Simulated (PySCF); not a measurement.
# RbSi2H5OBr: results and run times by method

RbSi2H5OBr has 10 atoms, and is taken here with a charge of +1 and with spin multiplicity 1. A run at the M06-2X/def2-TZVP level (216 basis functions) took 38 s in PySCF, on 1 thread of an Intel Xeon at 2.7 GHz. Every run below took under a minute.

Neighbour distances: Rb–Br 3.11 Å, Si–Br 2.32 Å, Si–O 1.60 to 1.65 Å, Si–H 1.45 to 1.52 Å. Single points, computed with PySCF 2.14.0 (with in-house routines). Settings: density fitting; core potential. Hardware for each run: 1 thread of an Intel Xeon at 2.7 GHz.
- M06-2X (def2-TZVP, 216 functions): 38 s; energy −3255.40240 hartree, HOMO–LUMO gap 8.68 eV
- ωB97X-D3(BJ) (def2-SVPD, 179 functions): 11 s; energy −3254.90283 hartree, HOMO–LUMO gap 11.03 eV

No cost ratio is given, since the runs differ in settings.

Times are wall-clock times, each measured once on a host shared with other jobs, which makes it rough. The results hold for the settings shown, and need not be converged.
